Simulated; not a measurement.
# C3H11NSn: results and run times by method

C3H11NSn (SMILES C[N+](C)(C)[SnH2-]) has 16 atoms, and is taken here as neutral and with spin multiplicity 1. A run at the r²SCAN-D4/def2-SVP level (137 basis functions) took 3.6 s, on 2 threads of an Arm Neoverse V1.

Neighbour distances: Sn–N 2.44 Å, C–N 1.45 Å, Sn–H 1.79 Å, C–H 1.09 to 1.10 Å. Single points, run with an electronic-structure code. Hardware for each run: 2 threads of an Arm Neoverse V1.
- r²SCAN-D4 (def2-SVP, 137 functions; no search from other starts; core potential): 3.6 s; energy −389.79694 hartree
- HF (STO-3G, 58 functions): 0.71 s; energy −6135.60632 hartree

No cost ratio is given, since the runs differ in settings.

The r²SCAN-D4/def2-SVP run was launched with `dft run input.yaml --threads 2 --pin off --max-ram 4350MiB --events-out events.jsonl --progress --plain --runs-dir runs`.

Each time is the wall time of a single run on a host shared with other jobs, which makes it rough. The program was a development build of December 2026, and later builds may differ in speed. Unless noted, its times include a search for a lower state from other starts. Results belong to these settings; their convergence is not shown here.
